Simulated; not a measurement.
# How long does CCSD(T) take for C2H4Si?

C2H4Si has 7 atoms, and is taken here with a charge of +1 and with spin multiplicity 2. A run at the CCSD(T)/def2-TZVPP level (160 basis functions) needed 41 s, on 2 threads of an Intel Xeon at 2.7 GHz. Every run below took under five minutes.

Neighbour distances: Si–C 1.81 Å, C–C 1.33 Å, Si–H 1.48 Å, C–H 1.08 Å. Single points, run with an electronic-structure code. Settings: unrestricted. Each one ran with 2 threads of an Intel Xeon at 2.7 GHz.

| Method | Basis | Energy (hartree) | Correlation energy (hartree) | Wall time | Notes |
| --- | --- | --- | --- | --- | --- |
| PBE-D4 | def2-TZVPP (160 functions) | −367.45466 | – | 7.5 s |  |
| r²SCAN-D4 | def2-TZVPP (160 functions) | −367.63307 | – | 13 s |  |
| B3LYP-D4 | def2-TZVPP (160 functions) | −367.73697 | – | 13 s |  |
| PBE0-D4 | def2-TZVPP (160 functions) | −367.48903 | – | 15 s |  |
| ωB97M-V | def2-TZVPP (160 functions) | −367.64478 | – | 25 s |  |
| B2PLYP | def2-TZVPP (160 functions) | −367.51443 | – | 23 s | 7 frozen orbitals |
| MP2 | def2-QZVPP (304 functions) | −367.06342 | −0.42409 | 2.1 min | 7 frozen orbitals |
| CCSD(T) | def2-TZVPP (160 functions) | −367.08237 | −0.45577 | 41 s | 7 frozen orbitals |

No ratio to PBE-D4/def2-TZVPP is drawn for the higher levels, because of different settings or searches for a lower state. The T1 diagnostic reaches 0.064, so coupled cluster is less dependable here than usual.

The CCSD(T)/def2-TZVPP run was launched with `dft run in.yaml --threads 2 --pin off --events-out ev --progress --plain --max-ram 4352MiB`.

Each time is the wall time of a single run on a host shared with other jobs, which makes it rough. The program was a development build of December 2026, and later builds may differ in speed. Unless noted, its times include a search for a lower state from other starts. The results hold for the settings shown, and need not be converged.
